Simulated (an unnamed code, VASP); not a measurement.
# How long does HSE06 take for Zr?

The system is a periodic cell of composition Zr. A run at the HSE06 level (1 atom, 1×1×1 k mesh) needed 27 min in VASP, with 1 MPI rank on an AMD EPYC (Zen 5).

Cell: 1 atom, edges of 14.000, 14.400 and 14.800 Å, angles of 90°. Single points with populations, computed with VASP 6.6.1. Settings: a 1×1×1 k mesh; spin-polarised; symmetry off.

| Method | Basis | Gap (eV) | Net moment (μB) | Wall time | Hardware | Notes |
| --- | --- | --- | --- | --- | --- | --- |
| PBE | PAW (Zr_sv), 400 eV | 0.50 | 2.00 | 13 min | 1 MPI rank, Intel Xeon Platinum 8481C (Sapphire Rapids) |  |
| r²SCAN | PAW (Zr_sv), 440 eV | 0.93 | 2.00 | 47 min | 1 MPI rank, AMD EPYC (Zen 5) |  |
| HSE06 | PAW (Zr_sv), 400 eV | 2.08 | 4.00 | 27 min | 1 MPI rank, AMD EPYC (Zen 5) | also fields on a grid |
| PBE0 | PAW (Zr_sv), 400 eV | 2.80 | 4.00 | 17 min | 1 MPI rank, AMD EPYC (Zen 5) |  |

No ratio to PBE is drawn for r²SCAN, HSE06 or PBE0, since the runs differ in hardware and settings. The gap is 1.58 eV wider with HSE06 than with PBE. The times of r²SCAN, HSE06 and PBE0 include a first step with PBE, which took 24 min, 5.6 min and 5.0 min.

The cell is the same as above. Single points, computed with the unnamed code. Settings: a 1×1×1 k mesh; spin-polarised; symmetry off.

| Method | Basis | Gap (eV) | Net moment (μB) | Notes |
| --- | --- | --- | --- | --- |
| PBE | PAW (another set), 420 eV | 0.70 | 4.00 | also fields on a grid |
| r²SCAN | PAW (another set), 500 eV | 1.40 | 4.00 |  |
| PBE0 | PAW (another set), 420 eV | 2.57 | 2.00 |  |

No ratio to PBE is drawn for r²SCAN or PBE0, since the runs differ in hardware or settings. From PBE to PBE0 the gap goes from 0.70 to 2.57 eV.

Each step of the HSE06 run was launched with `mpirun -np 1 vasp_gam > vasp.out`.

Times are wall-clock times, each measured once on a shared host, where other jobs can slow it. The unnamed code was a development build of December 2026. Gaps lie between the cell's highest filled and lowest empty level on the k mesh. The results hold for the settings shown, and need not be converged.
